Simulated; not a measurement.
# CH2SSi at 2 levels of theory: results, times and hardware

CH2SSi (SMILES [SiH]C=S) has 5 atoms, and is taken here as neutral and with spin multiplicity 1. A run at the r²SCAN-D4/def2-SVP level (60 basis functions) took 2.3 s, on 2 threads of an Intel Xeon at 2.5 GHz (Skylake/Cascade Lake).

Neighbour distances: C–S 1.65 Å, Si–C 1.85 Å, Si–H 1.48 Å, C–H 1.09 Å. Single points, run with an electronic-structure code. Each run used 2 threads of an Intel Xeon at 2.5 GHz (Skylake/Cascade Lake).

| Method | Basis | Energy (hartree) | Wall time | Notes |
| --- | --- | --- | --- | --- |
| r²SCAN-D4 | def2-SVP (60 functions) | −726.56967 | 2.3 s | no search from other starts |
| HF | STO-3G (25 functions) | −717.21101 | 0.55 s |  |

No cost ratio is given, since the runs differ in settings.

The r²SCAN-D4/def2-SVP run was launched with `dft run input.yaml --threads 2 --pin off --max-ram 4350MiB --events-out events.jsonl --progress --plain --runs-dir runs`.

Each time is the wall time of a single run on a host shared with other jobs, which makes it rough. The program was a development build of December 2026, and later builds may differ in speed. Unless noted, its times include a search for a lower state from other starts. The results hold for the settings shown, and need not be converged.
